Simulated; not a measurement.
The cost of calculations on AlSiNH6O

AlSiNH6O (SMILES [NH2][Al]([OH])[SiH3]) has 10 atoms, and is taken here as neutral and with spin multiplicity 1. A run at the CCSD(T)/def2-TZVPP level (230 basis functions) took 2.0 min, on 2 threads of an Arm Neoverse V1.

Neighbour distances include: Al–Si 2.45 Å, Al–O 1.70 Å, Al–N 1.76 Å, Si–H 1.49 Å. Single points, computed with an electronic-structure code. Settings: def2-TZVPP (230 functions). Each one ran with 2 threads of an Arm Neoverse V1.

Method     Energy (hartree)  Correlation energy (hartree)  HOMO–LUMO gap (eV)  Dipole (D)  Wall time  Notes
LDA        −662.43791        –                             4.71                –           1.8 s
revPBE-D4  −665.53754        –                             4.72                –           2.9 s
B97M-V     −665.51301        –                             5.06                –           13 s
r²SCAN-D4  −665.55882        –                             5.22                0.35        7.0 s      also forces
HSE06-D4   −665.27975        –                             6.07                –           4.4 s
LC-ωPBE    −665.43035        –                             11.73               –           3.6 s
PBE0-D4    −665.29947        –                             6.84                –           4.1 s
PBE-QIDH   −665.10502        –                             –                   –           8.0 s      12 frozen orbitals
MP2        −664.49778        −0.66390                      –                   –           4.3 s      12 frozen orbitals
RPA@PBE    −664.89882        −1.11696                      –                   –           8.5 s      12 frozen orbitals
CCSD(T)    −664.56203        −0.72815                      –                   –           2.0 min    12 frozen orbitals

With matching settings and hardware, MP2 took about 2.4 times as long as LDA, RPA@PBE about 4.7 times and CCSD(T) about 66 times. No ratio to LDA is drawn for r²SCAN-D4, since the runs differ in settings. MP2 gives 91 % of the correlation energy of CCSD(T).

Neighbour distances at the start include: Al–Si 2.45 Å, Al–O 1.72 Å, Al–N 1.78 Å, Si–H 1.51 Å. Geometry optimisations, run with an electronic-structure code.

Method     Basis                      Energy (hartree)  Dipole (D)  Wall time  Hardware
r²SCAN-D4  def2-SVP (94 functions)    −665.20109        0.50        1.9 min    1 thread, Arm Neoverse V2
PBE0-D4    def2-TZVP (172 functions)  −665.29527        0.29        90 s       2 threads, Arm Neoverse V1

No ratio is drawn from the two times, since the runs differ in hardware and settings.

The CCSD(T)/def2-TZVPP run was launched with:
    dft run in.yaml --threads 2 --pin off --events-out ev --progress --plain --max-ram 4352MiB

Times are wall-clock times, each measured once on a host shared with other jobs, which makes it rough. The program was a development build of December 2026, and later builds may differ in speed. Unless noted, its times include a search for a lower state from other starts. Results belong to these settings; their convergence is not shown here.
